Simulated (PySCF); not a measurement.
# What BLYP and PBE0 cost for C6H5FO2

C6H5FO2 (SMILES O=c1ccoc(CF)c1) has 14 atoms, and is taken here as neutral and with spin multiplicity 1. An NMR calculation at the PBE0/pcSseg-1 level (178 basis functions) took 32 s in PySCF, on 1 thread of an Intel Xeon Platinum 8259CL (Cascade Lake).

Neighbour distances: C–F 1.36 Å, C–O 1.22 to 1.35 Å, C–C 1.34 to 1.51 Å, C–H 1.08 to 1.10 Å. NMR calculations, computed with PySCF 2.14.0 (with in-house routines). Settings: pcSseg-1 (178 functions); density fitting. Each one ran with 1 thread of an Intel Xeon Platinum 8259CL (Cascade Lake).

| Method | Mean C shielding (ppm) | Mean H shielding (ppm) | HOMO–LUMO gap (eV) | Wall time | Notes |
| --- | --- | --- | --- | --- | --- |
| BLYP | 37.4 | 25.30 | 3.70 | 33 s | continuum solvent, methanol |
| PBE0 | 47.7 | 25.38 | 5.96 | 32 s | also field gradients |

No cost ratio is given, since the runs differ in settings.

Each time is the wall time of a single run on a host shared with other jobs, which makes it rough. Results belong to these settings; their convergence is not shown here.
